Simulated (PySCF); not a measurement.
# The cost of calculations on C9H16P

C9H16P (SMILES CC#C[PH+]1C(CC)C1CC) has 26 atoms, and is taken here with a charge of +1 and with spin multiplicity 1. An NMR calculation at the B3LYP/pcSseg-1 level (257 basis functions) took 95 s in PySCF, on 1 thread of an Intel Xeon Platinum 8259CL (Cascade Lake).

Neighbour distances: C–P 1.70 to 1.82 Å, C–C 1.22 to 1.53 Å, P–H 1.40 Å, C–H 1.10 Å. NMR calculations, computed with PySCF 2.14.0 (with in-house routines). Settings: pcSseg-1 (257 functions); density fitting. Each run used 1 thread of an Intel Xeon Platinum 8259CL (Cascade Lake).

| Method | Mean C shielding (ppm) | Mean H shielding (ppm) | HOMO–LUMO gap (eV) | Wall time | Notes |
| --- | --- | --- | --- | --- | --- |
| B3LYP | 140.7 | 29.29 | 6.11 | 95 s |  |
| PBE0 | 146.8 | 29.16 | 6.55 | 96 s | continuum solvent, chloroform |

No cost ratio is given, since the runs differ in settings.

Each time is the wall time of a single run on a host shared with other jobs, which makes it rough. Results belong to these settings; their convergence is not shown here.
